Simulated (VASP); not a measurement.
Timings for NaH20O10Cl: LDA and r²SCAN

The system is a disordered cell of composition NaH20O10Cl. A run at the r²SCAN-D3(BJ) level (32 atoms, 1×1×1 k mesh) needed 2.2 min in VASP, with 1 MPI rank on an Intel Xeon 6975P-C (Granite Rapids).

Cell: 32 atoms, edges of 7.647 Å, angles of 90°, 13.97 Å³ per atom. Single point with forces, stress and fields on a grid, run with VASP 6.6.1. Settings: plane waves to 520 eV with PAW (Cl, H, Na_pv, O); a 1×1×1 k mesh; no spin polarisation. LDA took 32 s with 1 MPI rank on an Intel Xeon 6975P-C (Granite Rapids). Result: gap 3.68 eV, pressure −0.1 GPa, largest force 5.755 eV/Å.

The forces show that the atoms are well away from equilibrium.

Cell: 32 atoms, edges of 7.647 Å, angles of 90°, 13.97 Å³ per atom. Its atoms' positions may differ from those above. Single point with forces, stress and fields on a grid, computed with VASP 6.6.1. Settings: plane waves to 520 eV with PAW (Cl, H, Na_pv, O); a 1×1×1 k mesh; no spin polarisation. r²SCAN-D3(BJ) took 2.2 min with 1 MPI rank on an Intel Xeon 6975P-C (Granite Rapids). Result: gap 5.25 eV, pressure −0.1 GPa, largest force 2.097 eV/Å.

The forces show that the atoms are well away from equilibrium. The time of r²SCAN-D3(BJ) includes a first step with PBE, which took 29 s.

Each step of the r²SCAN-D3(BJ) run was launched with:
    mpirun -np 1 vasp_gam > vasp.out

Times are wall-clock times, each measured once on a shared host, where other jobs can slow it. Gaps lie between the cell's highest filled and lowest empty level on the k mesh. The 1×1×1 mesh is coarse, and a denser one would cost more. The results hold for the settings shown, and need not be converged.
